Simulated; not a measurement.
# HTeF: results and run times by method

HTeF (SMILES F[TeH]) has 3 atoms, and is taken here as neutral and with spin multiplicity 3, which need not be its ground state. A run at the CCSD(T)/def2-TZVPP level (95 basis functions) needed 18 s, on 1 thread of an Arm Neoverse V1. Every run below took under a minute.

Neighbour distances: Te–F 2.11 Å, Te–H 1.67 Å. Single points, computed with an electronic-structure code. Settings: unrestricted; core potential. Hardware for each run: 1 thread of an Arm Neoverse V1.

| Method | Basis | Energy (hartree) | Correlation energy (hartree) | Dipole (D) | Wall time | Notes |
| --- | --- | --- | --- | --- | --- | --- |
| PBE0 | def2-TZVPD (108 functions) | −368.35825 | – | 3.20 | 4.2 s | also forces |
| CCSD(T) | def2-TZVPP (95 functions) | −367.70393 | −0.70424 | – | 18 s | 5 frozen orbitals |

No cost ratio is given, since the runs differ in settings.

The CCSD(T)/def2-TZVPP run was launched with `dft run input.yaml --threads 1 --pin off --max-ram 2610MiB --events-out events.jsonl --progress --plain --runs-dir runs`.

Times are wall-clock times, each measured once on a host shared with other jobs, which makes it rough. The times of the program are those of a development build of December 2026. Unless noted, its times include a search for a lower state from other starts. Results belong to these settings; their convergence is not shown here.
